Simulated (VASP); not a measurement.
# What PBE and r²SCAN cost for Ni2Si2

The system is a supercell of composition Ni2Si2. A run at the r²SCAN level (4 atoms, 5×5×4 shifted k mesh) took 3.6 min in VASP, with 1 MPI rank on an Intel Xeon.

Cell: 4 atoms, edges of 3.946, 3.890 and 5.542 Å, angles of 69°, 70.2° and 89.6°, 18.53 Å³ per atom. Single point with forces and stress, computed with VASP 6.6.1. Settings: plane waves to 520 eV with PAW (Ni, Si); a 5×5×4 shifted k mesh; no spin polarisation. PBE took 54 s with 1 MPI rank on an Intel Xeon 6975P-C (Granite Rapids). Result: no gap, pressure −5.1 GPa, largest force 1.857 eV/Å.

The forces show that the atoms are well away from equilibrium.

Another structure of this composition: 4 atoms, edges of 3.709, 3.696 and 5.449 Å, angles of 70.3°, 70.1° and 90.4°, 16.37 Å³ per atom. Single point with forces and stress, computed with VASP 6.6.1. Settings: plane waves to 580 eV with PAW (Ni, Si); a 5×5×4 shifted k mesh; no spin polarisation. r²SCAN took 3.6 min with 1 MPI rank on an Intel Xeon. Result: no gap, pressure 7.0 GPa, largest force 4.265 eV/Å.

The forces show that the atoms are well away from equilibrium. The time of r²SCAN includes a first step with PBE, which took 56 s.

Each step of the r²SCAN run was launched with `mpirun -np 1 vasp_std > vasp.out`.

Each time is the wall time of a single run on a host shared with other jobs, which makes it rough. Results belong to these settings; their convergence is not shown here.
